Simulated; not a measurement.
# Ni2: results and run times by method

Ni2 (SMILES [Ni][Ni]) has 2 atoms, and is taken here as neutral and with spin multiplicity 1. A run at the PBE0-D4/def2-SVP level (62 basis functions) took 3.7 s, on 4 threads of an Intel Xeon Platinum 8259CL (Cascade Lake). Every run below took under a minute.

Neighbour distances: Ni–Ni 2.05 Å. Single points, computed with an electronic-structure code. Hardware for each run: 4 threads of an Intel Xeon Platinum 8259CL (Cascade Lake).

| Method | Basis | Energy (hartree) | Wall time | Notes |
| --- | --- | --- | --- | --- |
| LDA | def2-TZVPP | −3011.30760 | 6.6 s |  |
| PBE-D4 | def2-TZVPP | −3016.13952 | 12 s |  |
| r²SCAN-D4 | def2-TZVPP | −3016.54338 | 19 s |  |
| B3LYP-D4 | def2-TZVPP | −3016.66092 | 10 s |  |
| PBE0-D4 | def2-SVP (62 functions) | −3015.57466 | 3.7 s |  |
| ωB97M-V | def2-TZVPP | −3016.36450 | 19 s |  |
| B2PLYP | def2-TZVPP | −3016.29046 | 24 s | 10 frozen orbitals |

At the same numerical settings on the same kind of machine, r²SCAN-D4/def2-TZVPP took about 1.5 times as long as PBE-D4/def2-TZVPP, ωB97M-V/def2-TZVPP about 1.5 times and B2PLYP/def2-TZVPP about 2.0 times. No ratio to PBE-D4/def2-TZVPP is drawn for PBE0-D4/def2-SVP, since the runs differ in settings.

The PBE0-D4/def2-SVP run was launched with `dft run input.yaml --threads 4 --pin off --max-ram 10240MiB --backend cpu --events-out ev --progress --plain --runs-dir out`.

Times are wall-clock times, each measured once on a shared host, where other jobs can slow it. The program was a development build of December 2026, and later builds may differ in speed. Unless noted, its times include a search for a lower state from other starts. Results belong to these settings; their convergence is not shown here.
